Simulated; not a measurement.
The cost of calculations on Pd16

The system is a slab of composition Pd16. A run at the r²SCAN level (16 atoms, 6×6×1 k mesh) needed 79 s, on 4 threads of an Intel Xeon Platinum 8488C (Sapphire Rapids).

Cell: 16 atoms, edges of 5.501, 5.501 and 23.238 Å, angles of 90°, 90° and 60°. Single points with forces, run with an electronic-structure code. Settings: a 6×6×1 k mesh; no spin polarisation.

Method  Basis        Gap (eV)  Largest force (eV/Å)  Wall time  Hardware
LDA     PAW, 420 eV  none      0.451                 4.2 s      1 × NVIDIA H100 + 2 threads, AMD EPYC 7R13 (Zen 3)
PBE     PAW, 420 eV  none      0.313                 5.8 s      1 × NVIDIA H100 + 2 threads, AMD EPYC 7R13 (Zen 3)
r²SCAN  PAW, 500 eV  none      0.142                 79 s       4 threads, Intel Xeon Platinum 8488C (Sapphire Rapids)
r²SCAN  PAW, 500 eV  none      0.142                 6.0 s      1 × NVIDIA H100 + 2 threads, AMD EPYC 7R13 (Zen 3)

No ratio to PBE is drawn for r²SCAN (CPU) or r²SCAN (GPU), since the runs differ in hardware or settings.

The r²SCAN (CPU) run was launched with:
    dft run input.yaml --threads 4 --pin off --max-ram 8192MiB --backend cpu --events-out ev --progress --plain --runs-dir out

Times are wall-clock times, each measured once on a shared host, where other jobs can slow it. Other jobs may have used the GPU too. The program was a development build of December 2026, and later builds may differ in speed. Results belong to these settings; their convergence is not shown here.
